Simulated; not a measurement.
How long does CCSD(T) take for C4H7F3OSi?

C4H7F3OSi (SMILES FC(F)C1CC[SiH](F)O1) has 16 atoms, and is taken here as neutral and with spin multiplicity 1. A run at the CCSD(T)/def2-SVP level (165 basis functions) finished in 94 s, on 4 threads of an Arm Neoverse V1. Every run below took under five minutes.

Neighbour distances include: Si–F 1.62 Å, Si–O 1.67 Å, Si–C 1.87 Å, C–F 1.34 to 1.36 Å. Single points, run with an electronic-structure code. Hardware for each run: 4 threads of an Arm Neoverse V1.

Method   Basis                       Energy (hartree)  Correlation energy (hartree)  Wall time  Notes
MP2      def2-TZVPP (388 functions)  −819.77717        −1.75994                      16 s       13 frozen orbitals
CCSD(T)  def2-SVP (165 functions)    −818.72751        −1.46425                      94 s       13 frozen orbitals

No ratio is drawn from the two times, since the runs differ in settings.

Another geometry was used too. Neighbour distances include: Si–F 1.60 Å, Si–O 1.63 Å, Si–C 1.90 Å, C–F 1.35 Å. Single point, computed with an electronic-structure code. Settings: def2-SVP (165 functions); no search from other starts. r²SCAN-D4 took 2.8 s on 4 threads of an Arm Neoverse V1. Result: energy −820.21322 hartree.

The CCSD(T)/def2-SVP run was launched with:
    dft run input.yaml --threads 4 --pin off --max-ram 7830MiB --events-out events.jsonl --progress --plain --runs-dir runs

Times are wall-clock times, each measured once on a host shared with other jobs, which makes it rough. The times of the program are those of a development build of December 2026. Unless noted, its times include a search for a lower state from other starts. Results belong to these settings; their convergence is not shown here.
